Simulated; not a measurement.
# How long does r²SCAN take for C3H8MgSn?

C3H8MgSn has 13 atoms, and is taken here as neutral and with spin multiplicity 1. A run at the r²SCAN-D4/def2-SVP level (126 basis functions) took 7.8 s, on 2 threads of an Intel Xeon at 2.5 GHz (Skylake/Cascade Lake). Every run below took under ten seconds.

Neighbour distances include: Mg–Sn 2.62 Å, Sn–C 2.29 to 2.56 Å, Mg–C 2.48 Å, C–C 1.43 to 1.50 Å. Single points, computed with an electronic-structure code. Hardware for each run: 2 threads of an Intel Xeon at 2.5 GHz (Skylake/Cascade Lake).

| Method | Basis | Energy (hartree) | Wall time | Notes |
| --- | --- | --- | --- | --- |
| r²SCAN-D4 | def2-SVP (126 functions) | −533.28111 | 7.8 s | no search from other starts; core potential |
| HF | STO-3G (59 functions) | −6277.19219 | 3.3 s |  |

No cost ratio is given, since the runs differ in settings.

The r²SCAN-D4/def2-SVP run was launched with `dft run input.yaml --threads 2 --pin off --max-ram 4350MiB --events-out events.jsonl --progress --plain --runs-dir runs`.

Each time is the wall time of a single run on a host shared with other jobs, which makes it rough. The program was a development build of December 2026, and later builds may differ in speed. Unless noted, its times include a search for a lower state from other starts. Results belong to these settings; their convergence is not shown here.
